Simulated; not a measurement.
# The cost of calculations on CNSi

CNSi has 3 atoms, and is taken here with a charge of +1 and with spin multiplicity 3, which need not be its ground state. A run at the CCSD(T)/def2-QZVPP level (184 basis functions) needed 3.5 min, on 4 threads of an Intel Xeon Platinum 8259CL (Cascade Lake).

Neighbour distances: Si–N 1.71 Å, C–N 1.18 Å. Single points, computed with an electronic-structure code. Settings: unrestricted.

| Method | Basis | Energy (hartree) | Correlation energy (hartree) | Wall time | Hardware | Notes |
| --- | --- | --- | --- | --- | --- | --- |
| LDA | cc-pVDZ (46 functions) | −379.89732 | – | 1.6 s | 1 thread, Arm Neoverse V2 |  |
| PBE | cc-pVDZ (46 functions) | −381.60425 | – | 3.5 s | 1 thread, Arm Neoverse V2 |  |
| r²SCAN | cc-pVDZ (46 functions) | −381.77648 | – | 6.5 s | 1 thread, Arm Neoverse V2 |  |
| HF | cc-pVDZ (46 functions) | −380.82862 | – | 0.99 s | 1 thread, Arm Neoverse V2 |  |
| B3LYP | cc-pVDZ (46 functions) | −381.87152 | – | 1.7 s | 1 thread, Arm Neoverse V2 |  |
| PBE0 | cc-pVDZ (46 functions) | −381.61953 | – | 1.4 s | 1 thread, Arm Neoverse V2 |  |
| ωB97M-V | cc-pVDZ (46 functions) | −381.80955 | – | 4.3 s | 1 thread, Arm Neoverse V2 |  |
| B2PLYP | cc-pVDZ (46 functions) | −381.64423 | – | 2.1 s | 1 thread, Arm Neoverse V2 | 7 frozen orbitals |
| RPA@PBE | cc-pVDZ (46 functions) | −381.29631 | −0.53461 | 4.3 s | 1 thread, Arm Neoverse V2 | 7 frozen orbitals |
| CCSD(T) | cc-pVDZ (46 functions) | −381.16480 | −0.33618 | 21 s | 1 thread, Arm Neoverse V2 | no frozen orbitals |
| CCSD(T) | def2-TZVPP (104 functions) | −381.25463 | −0.38821 | 22 s | 1 × NVIDIA H100 + 2 threads, AMD EPYC 7R13 (Zen 3) | 7 frozen orbitals |
| CCSD(T) | def2-QZVPP (184 functions) | −381.28848 | −0.41001 | 3.5 min | 4 threads, Intel Xeon Platinum 8259CL (Cascade Lake) | 7 frozen orbitals |
| CCSDT(Q) | cc-pVDZ (46 functions) | −381.16101 | −0.33238 | 34 s | 1 thread, Arm Neoverse V2 | 7 frozen orbitals |

No ratio to PBE/cc-pVDZ is drawn for the higher levels, because of different hardware or settings or searches for a lower state. ⟨S²⟩ of the unrestricted determinant reaches 2.33, against 2.00 for a pure spin state. The T1 diagnostic reaches 0.082, so coupled cluster is less dependable here than usual. A busy host probably lengthened the run of CCSD(T)/def2-TZVPP.

The CCSD(T)/def2-QZVPP run was launched with `dft run in.yaml --threads 4 --pin off --events-out ev --progress --plain --max-ram 9574MiB`.

Times are wall-clock times, each measured once on a host shared with other jobs, which makes it rough. Other jobs may have used the GPU too. The times of the program are those of a development build of December 2026. Unless noted, its times include a search for a lower state from other starts. Results belong to these settings; their convergence is not shown here.
